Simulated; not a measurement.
# The cost of calculations on Si9H15

Si9H15 has 24 atoms, and is taken here as neutral and with spin multiplicity 2. A run at the MP2/def2-SVP level (237 basis functions) needed 15 s, on 4 threads of an Arm Neoverse V1, building on an earlier run.

Neighbour distances: Si–Si 2.34 to 2.37 Å, Si–H 1.49 to 1.50 Å. Single points, computed with an electronic-structure code. Settings: unrestricted; no search from other starts. Hardware for each run: 4 threads of an Arm Neoverse V1.

| Method | Basis | Energy (hartree) | Correlation energy (hartree) | Dipole (D) | Wall time | Notes |
| --- | --- | --- | --- | --- | --- | --- |
| BLYP-D4 | def2-TZVP (423 functions) | −2614.53688 | – | – | 22 s | started from an earlier run |
| PBE-D4 | def2-TZVP (423 functions) | −2613.21627 | – | 0.08 | 25 s | started from an earlier run; also forces |
| r²SCAN-D4 | def2-TZVP (423 functions) | −2614.31193 | – | – | 47 s | started from an earlier run |
| HF | 6-31G (147 functions) | −2608.64606 | – | – | 4.7 s |  |
| B3LYP-D4 | def2-TZVP (423 functions) | −2614.77739 | – | – | 51 s | started from an earlier run |
| PBE0-D4 | def2-TZVP (423 functions) | −2613.47956 | – | – | 62 s | started from an earlier run |
| MP2 | def2-SVP (237 functions) | −2609.15762 | −0.86344 | – | 15 s | 45 frozen orbitals; started from an earlier run |

No ratio to PBE-D4/def2-TZVP is drawn for the higher levels, since the runs differ in settings.

The MP2/def2-SVP run was launched with `dft run in.yaml --threads 4 --pin off --events-out ev --progress --plain --max-ram 6963MiB`.

Each time is the wall time of a single run on a host shared with other jobs, which makes it rough. The program was a development build of December 2026, and later builds may differ in speed. The results hold for the settings shown, and need not be converged.
